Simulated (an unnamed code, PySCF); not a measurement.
How long does CCSD(T) take for C2H3F3InN?

C2H3F3InN (SMILES CC#[N+][In-]([F])([F])[F]) has 10 atoms, and is taken here as neutral and with spin multiplicity 1. A run at the CCSD(T)/def2-SVP level (125 basis functions) finished in 25 s in the unnamed code, on 4 threads of an Arm Neoverse V2.

Neighbour distances include: In–F 1.94 Å, In–N 2.26 Å, C–N 1.14 Å, C–C 1.44 Å. Single points, computed with the unnamed code. Settings: core potential. Hardware for each run: 4 threads of an Arm Neoverse V2.

Method     Basis                       Energy (hartree)  Correlation energy (hartree)  HOMO–LUMO gap (eV)  Dipole (D)  Wall time  Notes
BLYP-D4    def2-TZVPP (278 functions)  −622.63398        –                             5.42                –           2.6 s
revPBE-D4  def2-TZVPP (278 functions)  −622.64764        –                             5.49                –           2.4 s
B97M-V     def2-TZVPP (278 functions)  −622.61013        –                             6.18                –           13 s
r²SCAN-D4  def2-TZVPP (278 functions)  −622.59746        –                             6.16                9.70        6.0 s      also forces
HSE06-D4   def2-TZVPP (278 functions)  −622.25751        –                             7.65                –           4.6 s
LC-ωPBE    def2-TZVPP (278 functions)  −622.50259        –                             13.67               –           3.3 s
PBE0-D4    def2-TZVPP (278 functions)  −622.27846        –                             8.44                –           4.1 s
B2PLYP     def2-TZVPP (278 functions)  −622.25147        –                             –                   –           9.0 s      10 frozen orbitals
MP2        def2-TZVPP (278 functions)  −621.30340        −1.54353                      –                   –           5.5 s      10 frozen orbitals
RPA@PBE    def2-TZVPP (278 functions)  −621.96740        −2.31037                      –                   –           8.5 s      10 frozen orbitals
CCSD(T)    def2-SVP (125 functions)    −620.32904        −1.12006                      –                   –           25 s       10 frozen orbitals

With matching settings and hardware, B2PLYP/def2-TZVPP took about 3.5 times as long as BLYP-D4/def2-TZVPP, MP2/def2-TZVPP about 2.1 times and RPA@PBE/def2-TZVPP about 3.3 times. No ratio to BLYP-D4/def2-TZVPP is drawn for r²SCAN-D4/def2-TZVPP or CCSD(T)/def2-SVP, since the runs differ in settings.

Another geometry was used too. Neighbour distances include: In–F 1.95 Å, In–N 2.20 Å, C–N 1.14 Å, C–C 1.42 Å. Single points with forces, computed with PySCF 2.14.0. Hardware for each run: 1 thread of an Intel Xeon at 2.7 GHz.

Method  Basis                     Energy (hartree)  Correlation energy (hartree)  HOMO–LUMO gap (eV)  Dipole (D)  Notes
BLYP    3-21G (91 functions)      −6147.18951       –                             4.04                8.64
HF      def2-SVP (125 functions)  −619.20486        –                             16.78               9.10        core potential
PBE0    def2-SVP (125 functions)  −621.72282        –                             8.21                8.87        core potential
MP2     def2-SVP (125 functions)  −620.27513        −1.07027                      –                   –           10 frozen orbitals; core potential

The CCSD(T)/def2-SVP run was launched with:
    dft run in.yaml --threads 4 --pin off --events-out ev --progress --plain --max-ram 11315MiB

Times are wall-clock times, each measured once on a host shared with other jobs, which makes it rough. The unnamed code was a development build of December 2026, and later builds may differ in speed. Unless noted, its times include a search for a lower state from other starts. Results belong to these settings; their convergence is not shown here.
